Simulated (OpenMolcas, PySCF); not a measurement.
# C5H8O2: results and run times by method

C5H8O2 (SMILES C=C(C)C(=O)OC) has 15 atoms, and is taken here as neutral and with spin multiplicity 3, which need not be its ground state. A run at the B3LYP/6-31G* level (114 basis functions) finished in 2.1 min in PySCF, on 1 thread of an Arm Neoverse V2. Every run below took under ten minutes.

Neighbour distances: C–O 1.20 to 1.42 Å, C–C 1.33 to 1.49 Å, C–H 1.08 to 1.09 Å. Single points, run with PySCF 2.14.0. Settings: unrestricted.

| Method | Basis | Energy (hartree) | Dipole (D) | Wall time | Hardware |
| --- | --- | --- | --- | --- | --- |
| BLYP | 6-31G* (114 functions) | −345.50297 | 2.26 | 2.3 min | 1 thread, Arm Neoverse V1 |
| PBE | 6-31G* (114 functions) | −345.21372 | 2.29 | 2.1 min | 1 thread, Arm Neoverse V1 |
| TPSS | 6-31G* (114 functions) | −345.69313 | 2.27 | 5.0 min | 1 thread, Arm Neoverse V1 |
| r²SCAN | 6-31G* (114 functions) | −345.44800 | 2.34 | 5.1 min | 1 thread, Arm Neoverse V1 |
| HF | 3-21G (79 functions) | −341.68784 | 1.82 | 1.8 s | 1 thread, Arm Neoverse V2 |
| B3LYP | 6-31G* (114 functions) | −345.63750 | 2.32 | 2.1 min | 1 thread, Arm Neoverse V2 |
| PBE0 | 6-31G* (114 functions) | −345.24461 | 2.33 | 2.2 min | 1 thread, Arm Neoverse V1 |

With matching settings and hardware, r²SCAN/6-31G* took about 2.4 times as long as PBE/6-31G*, and PBE0/6-31G* about as long. No ratio to PBE/6-31G* is drawn for B3LYP/6-31G*, since the runs differ in hardware.

The geometry is the same as above. Single points, computed with OpenMolcas 26.06. Settings: 6-31G* (114 functions); unrestricted. Hardware for each run: 1 thread of an Intel Xeon Platinum 8259CL (Cascade Lake).

| Method | Energy (hartree) | Dipole (D) |
| --- | --- | --- |
| PBE | −345.21372 | 2.29 |
| r²SCAN | −345.44800 | 2.34 |
| HF | −343.60286 | 2.19 |
| PBE0 | −345.24461 | 2.33 |

The B3LYP/6-31G* run was launched with `OMP_NUM_THREADS=1 python run.py`.

Times are wall-clock times, each measured once on a host shared with other jobs, which makes it rough. Results belong to these settings; their convergence is not shown here.
